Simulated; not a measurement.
# Timings for FeSn19H28: PBE, MP2 and more

FeSn19H28 has 48 atoms, and is taken here as neutral and with spin multiplicity 1. A run at the MP2/def2-SVP level (665 basis functions) finished in 55 s, on one NVIDIA H100 GPU and 4 threads of an AMD EPYC 7R13 (Zen 3), building on an earlier run.

Neighbour distances: Sn–Sn 2.81 to 3.41 Å, Fe–Sn 2.30 to 3.19 Å, Sn–H 1.74 to 2.09 Å. Single points, run with an electronic-structure code. Settings: no search from other starts; core potential; started from an earlier run. Each one ran with one NVIDIA H100 GPU and 4 threads of an AMD EPYC 7R13 (Zen 3).
- PBE-D4 (def2-TZVP, 1163 functions; density fitting): 8.0 s; energy −5352.44685 hartree, HOMO–LUMO gap 0.74 eV
- r²SCAN-D4 (def2-SVP, 665 functions; density fitting): 6.0 s; energy −5353.86078 hartree, HOMO–LUMO gap 1.04 eV
- PBE0-D4 (def2-TZVP, 1163 functions; density fitting): 16 s; energy −5352.57363 hartree, HOMO–LUMO gap 2.93 eV
- MP2 (def2-SVP, 665 functions; 81 frozen orbitals): 55 s; energy −5334.72761 hartree, correlation energy −2.65471 hartree

No ratio to PBE-D4/def2-TZVP is drawn for r²SCAN-D4/def2-SVP, PBE0-D4/def2-TZVP or MP2/def2-SVP, because of different settings or a start from an earlier run.

The MP2/def2-SVP run was launched with `dft run in.yaml --threads 4 --pin off --events-out ev --progress --plain --max-ram 46080MiB --backend cuda --devices 0, --max-vram 37GiB`.

Each time is the wall time of a single run on a shared host, where other jobs can slow it. Other jobs may have used the GPU too. The times of the program are those of a development build of December 2026. The results hold for the settings shown, and need not be converged.
